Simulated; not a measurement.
# How long does CCSD(T) take for C6H16HfO4?

C6H16HfO4 (SMILES CC[O][Hf]([OH])([O]CC)[O]CC) has 27 atoms, and is taken here as neutral and with spin multiplicity 1. A run at the CCSD(T)/def2-TZVPP level (590 basis functions) took 83 s, on one NVIDIA H100 GPU and 11 threads of an AMD EPYC 7R13 (Zen 3). Every run below took under five minutes.

Neighbour distances include: Hf–O 1.93 to 1.94 Å, C–O 1.39 Å, C–C 1.51 Å, O–H 0.95 Å. Single points, run with an electronic-structure code. Settings: core potential. Each run used one NVIDIA H100 GPU and 11 threads of an AMD EPYC 7R13 (Zen 3).

| Method | Basis | Energy (hartree) | Correlation energy (hartree) | HOMO–LUMO gap (eV) | Dipole (D) | Wall time | Notes |
| --- | --- | --- | --- | --- | --- | --- | --- |
| LDA | def2-TZVPP (590 functions) | −583.16216 | – | 5.49 | – | 2.2 s |  |
| BLYP-D4 | def2-TZVPP (590 functions) | −587.50899 | – | 5.48 | – | 2.3 s |  |
| B97M-V | def2-TZVPP (590 functions) | −587.59643 | – | 5.99 | – | 3.4 s |  |
| r²SCAN-D4 | def2-TZVPP (590 functions) | −587.40739 | – | 6.38 | 0.38 | 3.1 s | also forces |
| HSE06-D4 | def2-TZVPP (590 functions) | −587.02779 | – | 7.00 | – | 2.8 s |  |
| LC-ωPBE | def2-TZVPP (590 functions) | −587.37689 | – | 12.34 | – | 2.8 s |  |
| PBE0-D4 | def2-TZVPP (590 functions) | −587.05872 | – | 7.76 | – | 2.2 s |  |
| B2PLYP | def2-TZVPP (590 functions) | −587.15448 | – | – | – | 3.8 s | 10 frozen orbitals |
| MP2 | def2-QZVPP (1131 functions) | −586.49036 | −2.51389 | – | – | 6.5 s | 10 frozen orbitals |
| RPA@PBE | def2-TZVPP (590 functions) | −587.49203 | −3.68354 | – | – | 4.9 s | 10 frozen orbitals |
| CCSD(T) | def2-TZVPP (590 functions) | −586.43105 | −2.48085 | – | – | 83 s | 10 frozen orbitals |

No ratio to LDA/def2-TZVPP is drawn for the higher levels, because of different settings or a GPU on a shared host.

The CCSD(T)/def2-TZVPP run was launched with `dft run in.yaml --threads 11 --pin off --events-out ev --progress --plain --max-ram 120832MiB --backend cuda --devices 0, --max-vram 75GiB`.

Each time is the wall time of a single run on a shared host, where other jobs can slow it. The program was a development build of December 2026, and later builds may differ in speed. Unless noted, its times include a search for a lower state from other starts. Results belong to these settings; their convergence is not shown here.
